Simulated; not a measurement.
# How long does CCSD(T) take for C2H3NSi?

C2H3NSi has 7 atoms, and is taken here as neutral and with spin multiplicity 1. A run at the CCSD(T)/def2-TZVPP level (177 basis functions) needed 37 s, on 2 threads of an Intel Xeon Platinum 8175M (Skylake). Every run below took under a minute.

Neighbour distances include: Si–N 1.59 Å, C–N 1.30 Å, C–C 1.21 Å, Si–H 1.47 to 1.48 Å. Single points, computed with an electronic-structure code. Settings: def2-TZVPP (177 functions). Each one ran with 2 threads of an Intel Xeon Platinum 8175M (Skylake).
- PBE-D4: 2.7 s; energy −421.90544 hartree
- r²SCAN-D4: 4.3 s; energy −422.10864 hartree
- B3LYP-D4: 3.7 s; energy −422.24697 hartree
- PBE0-D4: 3.7 s; energy −421.92950 hartree, HOMO–LUMO gap 3.88 eV
- ωB97M-V: 9.5 s; energy −422.13813 hartree
- CCSD(T) (8 frozen orbitals): 37 s; energy −421.48189 hartree, correlation energy −0.66977 hartree

With matching settings and hardware, r²SCAN-D4 took about 1.6 times as long as PBE-D4, ωB97M-V about 3.5 times and CCSD(T) about 14 times.

The CCSD(T) run was launched with `dft run in.yaml --threads 2 --pin off --events-out ev --progress --plain --max-ram 4352MiB`.

Each time is the wall time of a single run on a host shared with other jobs, which makes it rough. The program was a development build of December 2026, and later builds may differ in speed. Unless noted, its times include a search for a lower state from other starts. Results belong to these settings; their convergence is not shown here.
